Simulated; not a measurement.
# Zr2W5B: results and run times by method

The system is a crystal of composition Zr2W5B. A run at the r²SCAN level (8 atoms, 12×12×2 k mesh) needed 15 s, on 1 thread of an AMD EPYC 9R45 (Zen 5). Every run below took under five minutes.

Cell: 8 atoms, space group P-3m1, edges of 3.148, 3.148 and 15.728 Å, angles of 90°, 90° and 120°, 16.87 Å³ per atom. Single points with forces and stress, computed with an electronic-structure code. Settings: a 12×12×2 k mesh; no spin polarisation. Each one ran with 1 thread of an AMD EPYC 9R45 (Zen 5).

| Method | Basis | Gap (eV) | Pressure (GPa) | Largest force (eV/Å) | Wall time | Notes |
| --- | --- | --- | --- | --- | --- | --- |
| PBE | PAW, 420 eV | none | 0.0 | 0.002 | 94 s | also bands on a path, DOS, Bader charges, populations and fields on a grid |
| r²SCAN | PAW, 500 eV | none | −2.3 | 0.274 | 15 s |  |

No cost ratio is given, since the runs differ in settings.

The r²SCAN run was launched with `dft run input.yaml --threads 1 --pin off --max-ram 2560MiB --backend cpu --events-out ev --progress --plain --runs-dir out`.

Each time is the wall time of a single run on a host shared with other jobs, which makes it rough. The program was a development build of December 2026, and later builds may differ in speed. Results belong to these settings; their convergence is not shown here.
